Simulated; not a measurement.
# Pd4H7 at 8 levels of theory: results, times and hardware

Pd4H7 has 11 atoms, and is taken here as neutral and with spin multiplicity 2. A run at the RPA@PBE/def2-TZVP level (202 basis functions) took 21 s, on 4 threads of an Arm Neoverse V1, building on an earlier run. Every run below took under five minutes.

Neighbour distances: Pd–Pd 2.57 to 2.81 Å, Pd–H 1.71 to 1.84 Å. Single points, run with an electronic-structure code. Settings: def2-TZVP (202 functions); unrestricted; no search from other starts; core potential; started from an earlier run. Hardware for each run: 4 threads of an Arm Neoverse V1.

| Method | Energy (hartree) | Correlation energy (hartree) | Dipole (D) | Wall time | Notes |
| --- | --- | --- | --- | --- | --- |
| LDA | −514.98156 | – | – | 4.0 s |  |
| PBE-D4 | −515.97800 | – | 0.95 | 8.5 s | also forces |
| r²SCAN-D4 | −516.06915 | – | – | 19 s |  |
| PBE0-D4 | −515.82310 | – | – | 16 s |  |
| ωB97M-V | −515.50595 | – | – | 2.5 min |  |
| B2PLYP | −515.26210 | – | – | 25 s | no frozen orbitals |
| MP2 | −514.31613 | −2.18686 | – | 16 s | no frozen orbitals |
| RPA@PBE | −514.91365 | −2.93568 | – | 21 s | no frozen orbitals |

No ratio to PBE-D4 is drawn for the higher levels, since the runs differ in settings.

The RPA@PBE run was launched with `dft run in.yaml --threads 4 --pin off --events-out ev --progress --plain --max-ram 4787MiB`.

Each time is the wall time of a single run on a host shared with other jobs, which makes it rough. The times of the program are those of a development build of December 2026. Results belong to these settings; their convergence is not shown here.
